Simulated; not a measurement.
# SnSiNH4: results and run times by method

SnSiNH4 (SMILES [SiH2]=[N][SnH2]) has 7 atoms, and is taken here as neutral and with spin multiplicity 2. A run at the r²SCAN-D4/def2-SVP level (78 basis functions) took 4.8 s, on 1 thread of an AMD EPYC 7R43 (Zen 3). Every run below took under ten seconds.

Neighbour distances: Sn–N 2.06 Å, Si–N 1.61 Å, Sn–H 1.84 Å, Si–H 1.45 to 1.46 Å. Single points, run with an electronic-structure code. Settings: unrestricted. Each run used 1 thread of an AMD EPYC 7R43 (Zen 3).

| Method | Basis | Energy (hartree) | Wall time | Notes |
| --- | --- | --- | --- | --- |
| r²SCAN-D4 | def2-SVP (78 functions) | −560.73993 | 4.8 s | no search from other starts; core potential |
| HF | STO-3G (45 functions) | −6304.84057 | 2.7 s |  |

No ratio is drawn from the two times, since the runs differ in settings. ⟨S²⟩ of the unrestricted determinant reaches 1.35, against 0.75 for a pure spin state.

The r²SCAN-D4/def2-SVP run was launched with `dft run input.yaml --threads 1 --pin off --max-ram 2610MiB --events-out events.jsonl --progress --plain --runs-dir runs`.

Each time is the wall time of a single run on a host shared with other jobs, which makes it rough. The times of the program are those of a development build of December 2026. Unless noted, its times include a search for a lower state from other starts. Results belong to these settings; their convergence is not shown here.
